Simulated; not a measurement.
# What PBE and HSE06 cost for Li16Nb15WO48

The system is a supercell of composition Li16Nb15WO48 with a charge of +1 per cell. A run at the HSE06 level (80 atoms, 1×1×1 k mesh) needed 18 s, on one NVIDIA H100 GPU and 4 threads of an AMD EPYC 7R13 (Zen 3), building on an earlier run. Every run below took under a minute.

Cell: 80 atoms, edges of 11.101 Å, angles of 55.7°, 10.90 Å³ per atom. Single points with forces, computed with an electronic-structure code. Settings: a 1×1×1 k mesh; no spin polarisation. Each run used one NVIDIA H100 GPU and 4 threads of an AMD EPYC 7R13 (Zen 3).

| Method | Basis | Gap (eV) | Largest force (eV/Å) | Wall time | Notes |
| --- | --- | --- | --- | --- | --- |
| PBE | PAW (an earlier set), 420 eV | 3.54 | 0.028 | 3.1 s | started from an earlier run |
| r²SCAN | PAW (an earlier set), 500 eV | 3.92 | 0.394 | 5.2 s |  |
| HSE06 | PAW (an earlier set), 420 eV | 4.96 | 0.742 | 18 s | started from an earlier run; also populations and analysis of states |

No ratio to PBE is drawn for r²SCAN or HSE06, since the runs differ in settings. From PBE to HSE06 the gap goes from 3.54 to 4.96 eV.

Times are wall-clock times, each measured once on a host shared with other jobs, which makes it rough. Other jobs may have used the GPU too. The times of the program are those of a development build of December 2026. Gaps lie between the cell's highest filled and lowest empty level on the k mesh. The 1×1×1 mesh is coarse, and a denser one would cost more. Results belong to these settings; their convergence is not shown here.
